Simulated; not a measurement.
# Ru16N: results and run times by method

The system is a slab of composition Ru16N. A run at the r²SCAN level (17 atoms, 6×6×1 k mesh) took 5.3 s, on one NVIDIA H100 GPU and 2 threads of an AMD EPYC 7R13 (Zen 3). Every run below took under a minute.

Cell: 17 atoms, edges of 5.400, 5.400 and 22.915 Å, angles of 90°, 90° and 60°. Single points with forces, computed with an electronic-structure code. Settings: a 6×6×1 k mesh; no spin polarisation. Hardware for each run: one NVIDIA H100 GPU and 2 threads of an AMD EPYC 7R13 (Zen 3).

| Method | Basis | Gap (eV) | Largest force (eV/Å) | Wall time |
| --- | --- | --- | --- | --- |
| PBE | PAW, 420 eV | none | 0.770 | 2.8 s |
| PBEsol | PAW, 420 eV | none | 1.025 | 10 s |
| r²SCAN | PAW, 500 eV | none | 0.921 | 5.3 s |

No ratio to PBE is drawn for r²SCAN, since the runs differ in settings. The forces show that the atoms are well away from equilibrium.

Each time is the wall time of a single run on a host shared with other jobs, which makes it rough. Other jobs may have used the GPU too. The program was a development build of December 2026, and later builds may differ in speed. Results belong to these settings; their convergence is not shown here.
